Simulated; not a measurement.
# The cost of calculations on GaSi2H7O3

GaSi2H7O3 has 13 atoms, and is taken here as neutral and with spin multiplicity 1. A run at the CCSD(T)/def2-SVP level (145 basis functions) took 61 s, on 2 threads of an Arm Neoverse V1. Every run below took under five minutes.

Neighbour distances include: Ga–O 1.84 to 2.15 Å, Si–O 1.62 to 1.72 Å, Ga–H 1.57 Å, Si–H 1.48 to 1.49 Å. Single points, computed with an electronic-structure code. Each one ran with 2 threads of an Arm Neoverse V1.

| Method | Basis | Energy (hartree) | Correlation energy (hartree) | HOMO–LUMO gap (eV) | Dipole (D) | Wall time | Notes |
| --- | --- | --- | --- | --- | --- | --- | --- |
| PBE0 | def2-SVPD (211 functions) | −2732.59612 | – | 7.00 | 3.24 | 14 s | also forces |
| MP2 | def2-TZVPP (323 functions) | −2731.33833 | −1.18796 | – | – | 19 s | 22 frozen orbitals |
| CCSD(T) | def2-SVP (145 functions) | −2730.41982 | −1.02627 | – | – | 61 s | 22 frozen orbitals |

No ratio to PBE0/def2-SVPD is drawn for MP2/def2-TZVPP or CCSD(T)/def2-SVP, since the runs differ in settings.

Another geometry was used too. Neighbour distances include: Ga–O 1.80 to 2.13 Å, Si–O 1.58 to 1.70 Å, Ga–H 1.54 to 1.55 Å, Si–H 1.46 Å. Single point, computed with an electronic-structure code. Settings: def2-SVP (145 functions); no search from other starts. r²SCAN-D4 took 4.8 s on 2 threads of an Arm Neoverse V1. Result: energy −2733.14390 hartree, HOMO–LUMO gap 5.91 eV.

The CCSD(T)/def2-SVP run was launched with `dft run input.yaml --threads 2 --pin off --max-ram 6090MiB --events-out events.jsonl --progress --plain --runs-dir runs`.

Each time is the wall time of a single run on a host shared with other jobs, which makes it rough. The program was a development build of December 2026, and later builds may differ in speed. Unless noted, its times include a search for a lower state from other starts. The results hold for the settings shown, and need not be converged.
